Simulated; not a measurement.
# SiN2H4Te: results and run times by method

SiN2H4Te (SMILES N=[SiH]N[TeH]) has 8 atoms, and is taken here as neutral and with spin multiplicity 1. A run at the r²SCAN-D4/def2-SVP level (92 basis functions) took 5.7 s, on 1 thread of an AMD EPYC (Zen 3). Every run below took under ten seconds.

Neighbour distances include: N–Te 2.04 Å, Si–N 1.62 to 1.72 Å, Te–H 1.66 Å, Si–H 1.46 Å. Single points, run with an electronic-structure code. Each run used 1 thread of an AMD EPYC (Zen 3).
- r²SCAN-D4 (def2-SVP, 92 functions; no search from other starts; core potential): 5.7 s; energy −669.22514 hartree
- HF (STO-3G, 50 functions): 1.8 s; energy −6942.43975 hartree

No cost ratio is given, since the runs differ in settings.

The r²SCAN-D4/def2-SVP run was launched with `dft run input.yaml --threads 1 --pin off --max-ram 2610MiB --events-out events.jsonl --progress --plain --runs-dir runs`.

Each time is the wall time of a single run on a shared host, where other jobs can slow it. The times of the program are those of a development build of December 2026. Unless noted, its times include a search for a lower state from other starts. The results hold for the settings shown, and need not be converged.
